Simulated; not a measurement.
# How long does CCSD(T) take for C2H8FNSi?

C2H8FNSi (SMILES C[SiH](N)CF) has 13 atoms, and is taken here as neutral and with spin multiplicity 1. A run at the CCSD(T)/def2-TZVPP level (278 basis functions) took 68 s, on 4 threads of an AMD EPYC 9R45 (Zen 5). Every run below took under five minutes.

Neighbour distances include: Si–N 1.72 Å, Si–C 1.86 to 1.90 Å, C–F 1.40 Å, Si–H 1.49 Å. Single points, computed with an electronic-structure code. Each run used 4 threads of an AMD EPYC 9R45 (Zen 5).

| Method | Basis | Energy (hartree) | Correlation energy (hartree) | HOMO–LUMO gap (eV) | Dipole (D) | Wall time | Notes |
| --- | --- | --- | --- | --- | --- | --- | --- |
| LDA | def2-TZVPP (278 functions) | −522.24001 | – | 5.59 | – | 0.70 s |  |
| revPBE-D4 | def2-TZVPP (278 functions) | −525.14623 | – | 5.68 | – | 1.0 s |  |
| B97M-V | def2-TZVPP (278 functions) | −525.14151 | – | 6.28 | – | 3.7 s |  |
| r²SCAN-D4 | def2-TZVPP (278 functions) | −525.11299 | – | 6.51 | 0.95 | 2.0 s | also forces |
| HSE06-D4 | def2-TZVPP (278 functions) | −524.86653 | – | 7.17 | – | 1.4 s |  |
| PBE0-D4 | def2-TZVPP (278 functions) | −524.88577 | – | 7.94 | – | 1.4 s |  |
| r²SCANh-D4 | def2-TZVPP (278 functions) | −525.10067 | – | 7.33 | – | 2.0 s |  |
| B2PLYP | def2-TZVPP (278 functions) | −524.96497 | – | – | – | 2.6 s | 9 frozen orbitals |
| MP2 | def2-QZVPP (538 functions) | −524.39254 | −1.01063 | – | – | 9.5 s | 9 frozen orbitals |
| RPA@PBE | def2-TZVPP (278 functions) | −524.84626 | −1.54232 | – | – | 2.8 s | 9 frozen orbitals |
| CCSD(T) | def2-TZVPP (278 functions) | −524.38145 | −1.01981 | – | – | 68 s | 9 frozen orbitals |

On like hardware and at like settings, B2PLYP/def2-TZVPP took about 2.6 times as long as revPBE-D4/def2-TZVPP, RPA@PBE/def2-TZVPP about 2.8 times and CCSD(T)/def2-TZVPP about 68 times. No ratio to revPBE-D4/def2-TZVPP is drawn for r²SCAN-D4/def2-TZVPP or MP2/def2-QZVPP, since the runs differ in settings.

The CCSD(T)/def2-TZVPP run was launched with `dft run in.yaml --threads 4 --pin off --events-out ev --progress --plain --max-ram 10444MiB`.

Times are wall-clock times, each measured once on a host shared with other jobs, which makes it rough. The times of the program are those of a development build of December 2026. Unless noted, its times include a search for a lower state from other starts. The results hold for the settings shown, and need not be converged.
